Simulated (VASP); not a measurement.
# Ti2BN at 2 levels of theory: results, times and hardware

The system is a crystal of composition Ti2BN. A run at the r²SCAN level (4 atoms, 12×12×8 k mesh) needed 7.9 min in VASP, with 1 MPI rank on an Intel Xeon. Every run below took under ten minutes.

Cell: 4 atoms, space group P4/mmm, edges of 3.092, 3.092 and 4.357 Å, angles of 90°, 10.42 Å³ per atom. Single points with forces and stress, computed with VASP 6.6.1. Settings: a 12×12×8 k mesh; no spin polarisation. Each one ran with 1 MPI rank on an Intel Xeon.

| Method | Basis | Gap (eV) | Pressure (GPa) | Wall time | Notes |
| --- | --- | --- | --- | --- | --- |
| PBE | PAW (B, N, Ti_sv), 600 eV | none | 0.1 | 2.0 min |  |
| r²SCAN | PAW (B, N, Ti_sv), 660 eV | none | −0.7 | 7.9 min | also fields on a grid |

No ratio is drawn from the two times, since the runs differ in settings. The time of r²SCAN includes a first step with PBE, which took 2.3 min.

Each step of the r²SCAN run was launched with `mpirun -np 1 vasp_std > vasp.out`.

Each time is the wall time of a single run on a shared host, where other jobs can slow it. Results belong to these settings; their convergence is not shown here.
